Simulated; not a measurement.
# ZrN2H6F2 at 2 levels of theory: results, times and hardware

ZrN2H6F2 has 11 atoms, and is taken here as neutral and with spin multiplicity 1. A geometry optimisation at the r²SCAN-D4/def2-SVP level (117 basis functions) took 62 s, on 4 threads of an Arm Neoverse V1. Every run below took under five minutes.

Neighbour distances at the start: Zr–F 1.91 to 1.92 Å, Zr–N 2.03 to 2.16 Å, N–H 1.02 Å, H–H 0.72 Å. No bond of normal length joins ZrN2H4F2 and H2, which come within 1.94 Å. Geometry optimisation, computed with an electronic-structure code. Settings: def2-SVP (117 functions); core potential. r²SCAN-D4 took 62 s on 4 threads of an Arm Neoverse V1. Result: energy −359.70993 hartree, dipole 3.24 D.

Neighbour distances at the start: Zr–F 1.92 to 1.97 Å, Zr–N 2.04 Å, N–H 1.03 Å, H–H 0.72 Å. No bond of normal length joins ZrN2H4F2 and H2, which come within 2.12 Å. Geometry optimisation, run with an electronic-structure code. Settings: def2-SVP (117 functions); core potential. PBE took 32 s on 2 threads of an Intel Xeon 6975P-C (Granite Rapids). Result: energy −359.51764 hartree, dipole 2.64 D.

The r²SCAN-D4 run was launched with `dft run input.yaml --threads 4 --pin off --max-ram 5120MiB --backend cpu --events-out ev --progress --plain --runs-dir out`.

Each time is the wall time of a single run on a host shared with other jobs, which makes it rough. The times of the program are those of a development build of December 2026. Unless noted, its times include a search for a lower state from other starts. The results hold for the settings shown, and need not be converged.
